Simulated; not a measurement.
# Timings for CH4AlPSi: HF and r²SCAN

CH4AlPSi has 8 atoms, and is taken here as neutral and with spin multiplicity 1. A run at the r²SCAN-D4/def2-SVP level (88 basis functions) took 1.5 s, on 1 thread of an Intel Xeon 6975P-C (Granite Rapids). Every run below took under ten seconds.

Neighbour distances include: Si–P 2.70 Å, Al–P 2.40 Å, Al–Si 2.51 Å, C–P 1.82 Å. Single points, computed with an electronic-structure code. Hardware for each run: 1 thread of an Intel Xeon 6975P-C (Granite Rapids).
- r²SCAN-D4 (def2-SVP, 88 functions; no search from other starts): 1.5 s; energy −913.29580 hartree
- HF (STO-3G, 36 functions): 0.16 s; energy −901.12139 hartree

No cost ratio is given, since the runs differ in settings.

The r²SCAN-D4/def2-SVP run was launched with `dft run input.yaml --threads 1 --pin off --max-ram 2610MiB --events-out events.jsonl --progress --plain --runs-dir runs`.

Times are wall-clock times, each measured once on a host shared with other jobs, which makes it rough. The program was a development build of December 2026, and later builds may differ in speed. Unless noted, its times include a search for a lower state from other starts. Results belong to these settings; their convergence is not shown here.
